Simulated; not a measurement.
What PBE and CCSD(T) cost for C3H2O

C3H2O (SMILES C=C=C=O) has 6 atoms, and is taken here as neutral and with spin multiplicity 1. A run at the CCSD(T)/def2-TZVPP level (152 basis functions) took 17 s, on 2 threads of an AMD EPYC 7R32.

Neighbour distances: C–O 1.16 Å, C–C 1.29 to 1.32 Å, C–H 1.09 Å. Single points, computed with an electronic-structure code. Hardware for each run: 2 threads of an AMD EPYC 7R32.

Method        Basis                       Energy (hartree)  Correlation energy (hartree)  HOMO–LUMO gap (eV)  Dipole (D)  Wall time  Notes
LDA           def2-TZVPP (152 functions)  −189.13351        –                             1.82                –           0.65 s
BLYP-D4       def2-TZVPP (152 functions)  −190.70422        –                             1.96                –           0.95 s
B97M-V        def2-TZVPP (152 functions)  −190.71863        –                             2.47                –           3.5 s
r²SCAN-D4     def2-TZVPP (152 functions)  −190.63067        –                             2.26                2.43        2.1 s      also forces
CAM-B3LYP-D4  def2-TZVPP (152 functions)  −190.64397        –                             6.56                –           1.6 s
HSE06-D4      def2-TZVPP (152 functions)  −190.50225        –                             3.30                –           1.5 s
PBE0-D4       def2-TZVPP (152 functions)  −190.51179        –                             4.08                –           1.2 s
PBE-QIDH      def2-TZVPP (152 functions)  −190.46982        –                             –                   –           2.8 s      4 frozen orbitals
MP2           def2-QZVPP (288 functions)  −190.35321        −0.73128                      –                   –           8.0 s      4 frozen orbitals
RPA@PBE       def2-TZVPP (152 functions)  −190.64057        −1.07110                      –                   –           2.1 s      4 frozen orbitals
CCSD(T)       def2-TZVPP (152 functions)  −190.34428        −0.73035                      –                   –           17 s       4 frozen orbitals

At the same numerical settings on the same kind of machine, PBE-QIDH/def2-TZVPP took about 0.81 times as long as B97M-V/def2-TZVPP, RPA@PBE/def2-TZVPP about 0.61 times and CCSD(T)/def2-TZVPP about 4.8 times. A ratio under one can come from fewer iterations or a quieter host. No ratio to B97M-V/def2-TZVPP is drawn for MP2/def2-QZVPP, since the runs differ in settings.

Neighbour distances at the start: C–O 1.18 Å, C–C 1.30 to 1.34 Å, C–H 1.11 Å. Geometry optimisations, run with an electronic-structure code.

Method     Basis                       Energy (hartree)  Dipole (D)  Wall time  Hardware                                                 Notes
PBE-D4     def2-SVP (66 functions)     −190.30203        2.31        6.3 s      2 threads, Intel Xeon at 2.5 GHz (Skylake/Cascade Lake)
r²SCAN-D4  def2-TZVPP (152 functions)  −190.63094        2.41        23 s       4 threads, Arm Neoverse N1
B3LYP-D4   def2-TZVPP (152 functions)  −190.74471        2.51        19 s       4 threads, Arm Neoverse N1
B2PLYP     def2-TZVPP (152 functions)  −190.58733        –           82 s       4 threads, Intel Xeon at 2.5 GHz (Skylake/Cascade Lake)  4 frozen orbitals

No ratio to PBE-D4/def2-SVP is drawn for r²SCAN-D4/def2-TZVPP, B3LYP-D4/def2-TZVPP or B2PLYP/def2-TZVPP, since the runs differ in hardware and settings.

Neighbour distances at the start: C–O 1.16 Å, C–C 1.29 to 1.32 Å, C–H 1.09 Å. Geometry optimisations, run with an electronic-structure code.

Method   Basis                       Energy (hartree)  Correlation energy (hartree)  Wall time  Hardware                                                 Notes
MP2      def2-TZVPP (152 functions)  −190.29919        −0.68809                      1.9 min    2 threads, Intel Xeon at 2.5 GHz (Skylake/Cascade Lake)  4 frozen orbitals
CCSD(T)  cc-pV(T+d)Z                 −190.34038        −0.73694                      13 min     8 threads, Intel Xeon at 2.5 GHz (Skylake/Cascade Lake)  4 frozen orbitals

No cost ratio is given, since the runs differ in hardware and settings.

The CCSD(T)/def2-TZVPP run was launched with:
    dft run in.yaml --threads 2 --pin off --events-out ev --progress --plain --max-ram 4352MiB

Each time is the wall time of a single run on a host shared with other jobs, which makes it rough. The times of the program are those of a development build of December 2026. Unless noted, its times include a search for a lower state from other starts. The results hold for the settings shown, and need not be converged.
